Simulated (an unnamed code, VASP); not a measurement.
BaWO4: results and run times by method

The system is a periodic cell of composition BaWO4. A relaxation of cell and atoms at the r²SCAN+rVV10 level (6 atoms, 6×6×6 k mesh) needed 5.2 h in VASP, with 1 MPI rank on an Intel Xeon.

Starting cell: 6 atoms, edges of 7.018 Å, angles of 120.4°, 120.4° and 89.2°, 40.46 Å³ per atom. Relaxation of cell and atoms, run with VASP 6.6.1. Settings: plane waves to 660 eV with PAW (Ba_sv, O, W_sv); a 6×6×6 k mesh; no spin polarisation. r²SCAN+rVV10 took 5.2 h with 1 MPI rank on an Intel Xeon. Result: relaxed volume 41.73 Å³/atom, gap 5.28 eV.

The time of r²SCAN+rVV10 includes a first relaxation with PBE, which took 2.8 h.

Starting cell: 6 atoms, edges of 7.114, 6.911 and 7.016 Å, angles of 119.7°, 121.3° and 89.2°, 40.32 Å³ per atom. Relaxation of cell and atoms, computed with the unnamed code. Settings: plane waves to 420 eV with PAW; a 4×4×4 k mesh; no spin polarisation. PBEsol result: relaxed volume 40.45 Å³/atom, gap 4.92 eV.

Each step of the r²SCAN+rVV10 run was launched with:
    mpirun -np 1 vasp_std > vasp.out

Times are wall-clock times, each measured once on a host shared with other jobs, which makes it rough. The unnamed code was a development build of December 2026. Gaps are read on the k mesh, which can miss the band edges. Results belong to these settings; their convergence is not shown here.
